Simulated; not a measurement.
# What PBE and MP2 cost for Al4Si

Al4Si has 5 atoms, and is taken here as neutral and with spin multiplicity 5, which need not be its ground state. A run at the MP2/def2-TZVP level (185 basis functions) needed 4.8 s, on 4 threads of an Arm Neoverse V1, building on an earlier run. Every run below took under a minute.

Neighbour distances: Al–Si 2.39 to 2.49 Å, Al–Al 2.59 to 2.74 Å. Single points, computed with an electronic-structure code. Settings: def2-TZVP (185 functions); unrestricted; no search from other starts; started from an earlier run. Hardware for each run: 4 threads of an Arm Neoverse V1.

| Method | Energy (hartree) | Correlation energy (hartree) | Wall time | Notes |
| --- | --- | --- | --- | --- |
| BLYP-D4 | −1259.18455 | – | 4.2 s |  |
| PBE-D4 | −1258.49476 | – | 3.9 s |  |
| r²SCAN-D4 | −1259.02408 | – | 12 s |  |
| B3LYP-D4 | −1259.24559 | – | 8.0 s |  |
| PBE0-D4 | −1258.58930 | – | 9.5 s |  |
| MP2 | −1256.84466 | −0.32469 | 4.8 s | 25 frozen orbitals |

No ratio to PBE-D4 is drawn for the higher levels, because of a start from an earlier run. ⟨S²⟩ of the unrestricted determinant reaches 6.38, against 6.00 for a pure spin state.

The MP2 run was launched with `dft run in.yaml --threads 4 --pin off --events-out ev --progress --plain --max-ram 4787MiB`.

Times are wall-clock times, each measured once on a shared host, where other jobs can slow it. The times of the program are those of a development build of December 2026. Results belong to these settings; their convergence is not shown here.
